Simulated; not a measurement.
# The cost of calculations on C8H20HfO4

C8H20HfO4 has 33 atoms, and is taken here as neutral and with spin multiplicity 1. A run at the RPA@PBE/def2-SVP level (300 basis functions) finished in 41 s, on 4 threads of an Arm Neoverse V1, building on an earlier run. Every run below took under a minute.

Neighbour distances include: Hf–O 1.98 to 2.55 Å, Hf–C 2.23 to 3.09 Å, C–O 1.38 to 1.44 Å, C–C 1.52 Å. Single points, computed with an electronic-structure code. Settings: no search from other starts; core potential; started from an earlier run. Hardware for each run: 4 threads of an Arm Neoverse V1.
- PBE-D4 (def2-SVP, 300 functions): 9.5 s; energy −664.72761 hartree, HOMO–LUMO gap 4.63 eV
- r²SCAN-D4 (def2-TZVP, 532 functions): 35 s; energy −665.84253 hartree, HOMO–LUMO gap 5.21 eV
- PBE0-D4 (def2-SVP, 300 functions): 20 s; energy −664.74996 hartree, HOMO–LUMO gap 6.93 eV
- MP2 (def2-SVP, 300 functions; 12 frozen orbitals): 20 s; energy −663.26630 hartree, correlation energy −2.12154 hartree
- RPA@PBE (def2-SVP, 300 functions; 12 frozen orbitals): 41 s; energy −664.39687 hartree, correlation energy −3.39162 hartree

No ratio to PBE-D4/def2-SVP is drawn for the higher levels, because of different settings or a start from an earlier run.

The RPA@PBE/def2-SVP run was launched with `dft run in.yaml --threads 4 --pin off --events-out ev --progress --plain --max-ram 6963MiB`.

Each time is the wall time of a single run on a shared host, where other jobs can slow it. The program was a development build of December 2026, and later builds may differ in speed. The results hold for the settings shown, and need not be converged.
